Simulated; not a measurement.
# Timings for C4H2F2Si: HF and r²SCAN

C4H2F2Si (SMILES C#CC=C=[Si](F)F) has 9 atoms, and is taken here as neutral and with spin multiplicity 1. A run at the r²SCAN-D4/def2-SVP level (112 basis functions) needed 2.4 s, on 2 threads of an Arm Neoverse V2. Every run below took under ten seconds.

Neighbour distances: Si–F 1.59 Å, Si–C 1.75 Å, C–C 1.20 to 1.41 Å, C–H 1.05 to 1.09 Å. Single points, computed with an electronic-structure code. Each one ran with 2 threads of an Arm Neoverse V2.
- r²SCAN-D4 (def2-SVP, 112 functions; no search from other starts): 2.4 s; energy −642.17408 hartree, HOMO–LUMO gap 3.10 eV
- HF (STO-3G, 41 functions): 0.20 s; energy −632.24424 hartree

No cost ratio is given, since the runs differ in settings.

The r²SCAN-D4/def2-SVP run was launched with `dft run input.yaml --threads 2 --pin off --max-ram 5220MiB --events-out events.jsonl --progress --plain --runs-dir runs`.

Times are wall-clock times, each measured once on a shared host, where other jobs can slow it. The times of the program are those of a development build of December 2026. Unless noted, its times include a search for a lower state from other starts. Results belong to these settings; their convergence is not shown here.
